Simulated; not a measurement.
# What r²SCAN and HSE06 cost for MoSi17N24

The system is a supercell of composition MoSi17N24 with a charge of −1 per cell. A run at the HSE06 level (42 atoms, 1×1×1 shifted k mesh) needed 85 s, on 7 threads of an Arm Neoverse V2. Every run below took under five minutes.

Cell: 42 atoms, edges of 7.625, 7.625 and 8.731 Å, angles of 90°, 90° and 120°, 10.47 Å³ per atom. Single points with forces, populations and analysis of states, run with an electronic-structure code. Settings: a 1×1×1 shifted k mesh; spin-polarised; symmetry off. Each one ran with 7 threads of an Arm Neoverse V2.
- r²SCAN (plane waves to 500 eV with PAW): 28 s; gap 1.10 eV, largest force 0.633 eV/Å, net moment 1.00 μB
- HSE06 (plane waves to 420 eV with PAW): 85 s; gap 2.16 eV, largest force 0.574 eV/Å, net moment 1.00 μB

No ratio is drawn from the two times, since the runs differ in settings. The forces show that the atoms are well away from equilibrium.

The HSE06 run was launched with `dft run in.yaml --threads 7 --pin off --max-ram 26600MiB --runs-dir r --events-out ev --progress --plain`.

Times are wall-clock times, each measured once on a shared host, where other jobs can slow it. The times of the program are those of a development build of December 2026. With spin, its times can include a search for a lower state. Gaps lie between the cell's highest filled and lowest empty level on the k mesh. The 1×1×1 mesh is coarse, and a denser one would cost more. The results hold for the settings shown, and need not be converged.
